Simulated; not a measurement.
# How long does HSE06 take for ZnSi7O15?

The system is a supercell of composition ZnSi7O15 with a charge of −1 per cell. A run at the HSE06 level (23 atoms, 1×1×1 shifted k mesh) finished in 29 s, on 8 threads of an Arm Neoverse V2, building on an earlier run. Every run below took under a minute.

Cell: 23 atoms, edges of 8.726, 8.726 and 7.186 Å, angles of 65.7°, 65.7° and 48.6°, 15.93 Å³ per atom. Single points with forces, computed with an electronic-structure code. Settings: a 1×1×1 shifted k mesh; spin-polarised; total moment held. Hardware for each run: 8 threads of an Arm Neoverse V2.

| Method | Basis | Gap (eV) | Largest force (eV/Å) | Net moment (μB) | Wall time | Notes |
| --- | --- | --- | --- | --- | --- | --- |
| PBE | PAW (an earlier set), 550 eV | 1.10 | 0.030 | 1.00 | 4.3 s |  |
| r²SCAN | PAW (an earlier set), 500 eV | 1.83 | 0.590 | 1.00 | 6.7 s |  |
| HSE06 | PAW (an earlier set), 420 eV | 2.61 | 0.953 | 1.00 | 29 s | started from an earlier run; also populations, field gradients and analysis of states |

No ratio to PBE is drawn for r²SCAN or HSE06, since the runs differ in settings.

The HSE06 run was launched with `dft run input.yaml --threads 8 --pin off --max-ram 19783MiB --backend cpu --events-out ev --progress --plain --runs-dir out`.

Times are wall-clock times, each measured once on a shared host, where other jobs can slow it. The program was a development build of December 2026, and later builds may differ in speed. With spin, its times can include a search for a lower state. Gaps lie between the cell's highest filled and lowest empty level on the k mesh. The 1×1×1 mesh is coarse, and a denser one would cost more. The results hold for the settings shown, and need not be converged.
